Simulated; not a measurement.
# C5H6BNO: results and run times by method

C5H6BNO (SMILES Bc1cnc(C=C)o1) has 14 atoms, and is taken here as neutral and with spin multiplicity 1. A run at the CCSD(T)/def2-SVP level (142 basis functions) took 41 s, on 2 threads of an Intel Xeon Platinum 8375C (Ice Lake). Every run below took under a minute.

Neighbour distances include: C–O 1.34 to 1.39 Å, C–N 1.32 to 1.36 Å, C–C 1.34 to 1.45 Å, B–C 1.51 Å. Single points, run with an electronic-structure code. Each one ran with 2 threads of an Intel Xeon Platinum 8375C (Ice Lake).
- MP2 (def2-TZVPP, 332 functions; 8 frozen orbitals): 15 s; energy −348.22612 hartree, correlation energy −1.30647 hartree
- CCSD(T) (def2-SVP, 142 functions; 8 frozen orbitals): 41 s; energy −347.68739 hartree, correlation energy −1.16133 hartree

No cost ratio is given, since the runs differ in settings.

Another geometry was used too. Neighbour distances include: C–O 1.34 to 1.37 Å, C–N 1.31 to 1.34 Å, C–C 1.33 to 1.44 Å, B–C 1.52 Å. Single point, computed with an electronic-structure code. Settings: def2-SVP (142 functions); no search from other starts. r²SCAN-D4 took 2.3 s on 2 threads of an Intel Xeon Platinum 8375C (Ice Lake). Result: energy −348.46674 hartree, HOMO–LUMO gap 3.35 eV.

The CCSD(T)/def2-SVP run was launched with `dft run input.yaml --threads 2 --pin off --max-ram 5220MiB --events-out events.jsonl --progress --plain --runs-dir runs`.

Times are wall-clock times, each measured once on a shared host, where other jobs can slow it. The program was a development build of December 2026, and later builds may differ in speed. Unless noted, its times include a search for a lower state from other starts. Results belong to these settings; their convergence is not shown here.
